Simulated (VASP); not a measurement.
# Sc3MoSeS: results and run times by method

The system is an interface cell of composition Sc3MoSeS. A run at the r²SCAN level (6 atoms, 8×8×1 k mesh) needed 11 min in VASP, with 1 MPI rank on an AMD EPYC (Zen 5).

Cell: 6 atoms, edges of 3.252, 3.252 and 25.163 Å, angles of 90°, 90° and 120°. Single point with forces, stress and fields on a grid, run with VASP 6.6.1. Settings: plane waves to 400 eV with PAW (Mo_sv, S, Sc_sv, Se); an 8×8×1 k mesh; no spin polarisation. PBEsol-D4 took 3.4 min with 1 MPI rank on an Intel Xeon Platinum 8481C (Sapphire Rapids). Result: no gap, largest force 0.032 eV/Å.

Another structure of this composition: 6 atoms, edges of 3.250, 3.250 and 25.287 Å, angles of 90°, 90° and 120°. Single point with forces and stress, computed with VASP 6.6.1. Settings: plane waves to 440 eV with PAW (Mo_sv, S, Sc_sv, Se); an 8×8×1 k mesh; no spin polarisation. r²SCAN took 11 min with 1 MPI rank on an AMD EPYC (Zen 5). Result: no gap, largest force 0.055 eV/Å.

The time of r²SCAN includes a first step with PBE, which took 2.4 min.

Each step of the r²SCAN run was launched with `mpirun -np 1 vasp_std > vasp.out`.

Times are wall-clock times, each measured once on a host shared with other jobs, which makes it rough. Results belong to these settings; their convergence is not shown here.
